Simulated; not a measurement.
# Timings for Al7As7H20: PBE, PBE0 and more

Al7As7H20 has 34 atoms, and is taken here with a charge of −1 and with spin multiplicity 2. A run at the PBE0-D4/def2-TZVP level (715 basis functions) needed 34 s, on one NVIDIA H100 GPU and 2 threads of an AMD EPYC 7R13 (Zen 3). Every run below took under a minute.

Neighbour distances: Al–As 2.46 to 2.57 Å, As–H 1.53 Å, Al–H 1.60 to 1.61 Å. Single points, computed with an electronic-structure code. Settings: def2-TZVP (715 functions); unrestricted; no search from other starts; density fitting. Each one ran with one NVIDIA H100 GPU and 2 threads of an AMD EPYC 7R13 (Zen 3).

| Method | Energy (hartree) | Wall time | Notes |
| --- | --- | --- | --- |
| BLYP-D4 | −17360.97510 | 33 s | started from an earlier run |
| PBE-D4 | −17357.30769 | 39 s | started from an earlier run |
| PBE0-D4 | −17357.95037 | 34 s |  |

No ratio to PBE-D4 is drawn for PBE0-D4, since the runs differ in settings. The highest filled level lies above zero in at least one run, where the extra charge is then held only by the finite basis. A busy host probably lengthened the run of PBE0-D4.

The PBE0-D4 run was launched with `dft run in.yaml --threads 2 --pin off --events-out ev --progress --plain --max-ram 32768MiB --backend cuda --devices 0, --max-vram 18GiB`.

Each time is the wall time of a single run on a host shared with other jobs, which makes it rough. Other jobs may have used the GPU too. The times of the program are those of a development build of December 2026. Results belong to these settings; their convergence is not shown here.
